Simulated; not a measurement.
# How long does r²SCAN take for CH4CaGeSi?

CH4CaGeSi has 8 atoms, and is taken here as neutral and with spin multiplicity 1. A run at the r²SCAN-D4/def2-SVP level (108 basis functions) finished in 3.0 s, on 2 threads of an Arm Neoverse V1. Every run below took under ten seconds.

Neighbour distances include: Ca–Ge 2.63 Å, Ge–C 1.85 Å, Ca–Si 3.08 Å, Ca–C 3.09 Å. Single points, run with an electronic-structure code. Each one ran with 2 threads of an Arm Neoverse V1.

| Method | Basis | Energy (hartree) | Wall time | Notes |
| --- | --- | --- | --- | --- |
| r²SCAN-D4 | def2-SVP (108 functions) | −3083.96123 | 3.0 s | no search from other starts |
| HF | STO-3G (49 functions) | −3046.91950 | 0.40 s |  |

No cost ratio is given, since the runs differ in settings.

The r²SCAN-D4/def2-SVP run was launched with `dft run input.yaml --threads 2 --pin off --max-ram 4350MiB --events-out events.jsonl --progress --plain --runs-dir runs`.

Times are wall-clock times, each measured once on a host shared with other jobs, which makes it rough. The times of the program are those of a development build of December 2026. Unless noted, its times include a search for a lower state from other starts. Results belong to these settings; their convergence is not shown here.
